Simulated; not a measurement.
# Timings for C2H10Si: PBE, CCSD(T) and more

C2H10Si (SMILES CC.[SiH4]) has 13 atoms, and is taken here as neutral and with spin multiplicity 1. A run at the CCSD(T)/def2-TZVPPD level (292 basis functions) took 7.3 min, on 4 threads of an Arm Neoverse V2. Every run below took under ten minutes.

Neighbour distances: C–C 1.52 Å, Si–H 1.48 to 1.49 Å, C–H 1.09 Å. No bond of normal length joins C2H6 and SiH4, which come within 2.95 Å. Single points, computed with an electronic-structure code. Each run used 4 threads of an Arm Neoverse V2.

| Method | Basis | Energy (hartree) | Correlation energy (hartree) | Wall time | Notes |
| --- | --- | --- | --- | --- | --- |
| BLYP-D4 | def2-TZVPPD (292 functions) | −371.68869 | – | 2.1 s |  |
| PBE-D4 | def2-TZVPPD (292 functions) | −371.46121 | – | 1.8 s |  |
| B97M-V | def2-TZVPPD (292 functions) | −371.66970 | – | 8.0 s |  |
| r²SCAN-D4 | def2-TZVPPD (292 functions) | −371.65728 | – | 3.0 s |  |
| HF | STO-3G (29 functions) | −366.21380 | – | 0.10 s |  |
| B3LYP-D4 | def2-TZVPPD (292 functions) | −371.79230 | – | 2.3 s |  |
| HSE06-D4 | def2-TZVPPD (292 functions) | −371.50104 | – | 2.6 s |  |
| ωB97M-V | def2-TZVPPD (292 functions) | −371.64304 | – | 7.5 s |  |
| B2PLYP | def2-TZVPPD (292 functions) | −371.53420 | – | 5.0 s | 7 frozen orbitals |
| MP2 | def2-QZVPPD (532 functions) | −371.08066 | −0.54818 | 24 s | 7 frozen orbitals |
| CCSD(T) | def2-TZVPPD (292 functions) | −371.11521 | −0.59599 | 7.3 min | 7 frozen orbitals |

On like hardware and at like settings, ωB97M-V/def2-TZVPPD took about 4.2 times as long as PBE-D4/def2-TZVPPD, B2PLYP/def2-TZVPPD about 2.8 times and CCSD(T)/def2-TZVPPD about 240 times. No ratio to PBE-D4/def2-TZVPPD is drawn for MP2/def2-QZVPPD, since the runs differ in settings.

The CCSD(T)/def2-TZVPPD run was launched with `dft run in.yaml --threads 4 --pin off --events-out ev --progress --plain --max-ram 9574MiB`.

Times are wall-clock times, each measured once on a shared host, where other jobs can slow it. The times of the program are those of a development build of December 2026. Unless noted, its times include a search for a lower state from other starts. Results belong to these settings; their convergence is not shown here.
